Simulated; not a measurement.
# Timings for C2H8B2Ca: HF and r²SCAN

C2H8B2Ca has 13 atoms, and is taken here as neutral and with spin multiplicity 1. A run at the r²SCAN-D4/def2-SVP level (120 basis functions) took 3.3 s, on 2 threads of an Arm Neoverse V2.

Neighbour distances: C–C 1.57 Å, B–C 1.57 Å, C–H 1.09 Å, B–H 1.17 Å. No bond of normal length joins C2H8B2 and Ca, which come within 11.40 Å. Single points, run with an electronic-structure code. Each run used 2 threads of an Arm Neoverse V2.
- r²SCAN-D4 (def2-SVP, 120 functions; no search from other starts): 3.3 s; energy −807.89572 hartree
- HF (STO-3G, 41 functions): 0.14 s; energy −798.17073 hartree

No cost ratio is given, since the runs differ in settings.

The r²SCAN-D4/def2-SVP run was launched with `dft run input.yaml --threads 2 --pin off --max-ram 4350MiB --events-out events.jsonl --progress --plain --runs-dir runs`.

Each time is the wall time of a single run on a shared host, where other jobs can slow it. The times of the program are those of a development build of December 2026. Unless noted, its times include a search for a lower state from other starts. The results hold for the settings shown, and need not be converged.
